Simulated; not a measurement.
# Timings for GaP2H: PBE, CCSDT(Q) and more

GaP2H has 4 atoms, and is taken here as neutral and with spin multiplicity 1. A run at the CCSDT(Q)/cc-pVDZ level (68 basis functions) finished in 32 s, on 1 thread of an Intel Xeon Platinum 8488C (Sapphire Rapids).

Neighbour distances: Ga–P 2.45 Å, P–P 1.94 Å, P–H 1.61 Å. The geometry need not be a minimum. Single points, computed with an electronic-structure code.

| Method | Basis | Energy (hartree) | Correlation energy (hartree) | Dipole (D) | Wall time | Hardware | Notes |
| --- | --- | --- | --- | --- | --- | --- | --- |
| BLYP | cc-pVDZ (68 functions) | −2608.15912 | – | – | 3.5 s | 1 thread, Intel Xeon Platinum 8488C (Sapphire Rapids) | unrestricted |
| PBE | cc-pVDZ (68 functions) | −2607.48148 | – | – | 4.0 s | 1 thread, Intel Xeon Platinum 8488C (Sapphire Rapids) | unrestricted |
| r²SCAN | cc-pVDZ (68 functions) | −2608.01166 | – | 2.81 | 10 s | 1 thread, Intel Xeon Platinum 8488C (Sapphire Rapids) | unrestricted; also forces |
| HF | cc-pVDZ (68 functions) | −2605.21341 | – | – | 10 s | 1 thread, Intel Xeon Platinum 8488C (Sapphire Rapids) | unrestricted |
| B3LYP | cc-pVDZ (68 functions) | −2608.16554 | – | – | 5.5 s | 1 thread, Intel Xeon Platinum 8488C (Sapphire Rapids) | unrestricted |
| PBE0 | cc-pVDZ (68 functions) | −2607.56596 | – | 3.17 | 6.0 s | 1 thread, Intel Xeon Platinum 8488C (Sapphire Rapids) | unrestricted; also forces |
| ωB97M-V | cc-pVDZ (68 functions) | −2607.93060 | – | 3.36 | 18 s | 1 thread, Intel Xeon Platinum 8488C (Sapphire Rapids) | unrestricted; also forces |
| B2PLYP | cc-pVDZ (68 functions) | −2607.39498 | – | – | 10 s | 1 thread, Intel Xeon Platinum 8488C (Sapphire Rapids) | 24 frozen orbitals; unrestricted |
| MP2 | def2-mTZVP (83 functions) | −2605.50195 | −0.26540 | – | 3.1 s | 1 thread, Arm Neoverse V2 | 24 frozen orbitals |
| RPA@PBE | cc-pVDZ (68 functions) | −2605.66947 | −0.50421 | – | 6.5 s | 1 thread, Intel Xeon Platinum 8488C (Sapphire Rapids) | 24 frozen orbitals; unrestricted |
| SC-NEVPT2(2,2) | cc-pVDZ (68 functions) | −2605.49451 | – | – | 14 s | 1 thread, Arm Neoverse V2 | frozen core |
| CCSD(T) | cc-pVDZ (68 functions) | −2605.54448 | −0.33108 | – | 34 s | 1 thread, Intel Xeon Platinum 8488C (Sapphire Rapids) | 24 frozen orbitals; unrestricted; also forces |
| CCSDT(Q) | cc-pVDZ (68 functions) | −2605.54836 | −0.33938 | – | 32 s | 1 thread, Intel Xeon Platinum 8488C (Sapphire Rapids) | 24 frozen orbitals |

No ratio to PBE/cc-pVDZ is drawn for the higher levels, because of different hardware or settings or searches for a lower state. ⟨S²⟩ of the unrestricted determinant reaches 0.60, against 0.00 for a pure spin state. The T1 diagnostic reaches 0.098, so coupled cluster is less dependable here than usual.

The CCSDT(Q)/cc-pVDZ run was launched with `dft run in.yaml --threads 1 --pin off --events-out ev --progress --plain --max-ram 2393MiB`.

Times are wall-clock times, each measured once on a host shared with other jobs, which makes it rough. The program was a development build of December 2026, and later builds may differ in speed. Unless noted, its times include a search for a lower state from other starts. Results belong to these settings; their convergence is not shown here.
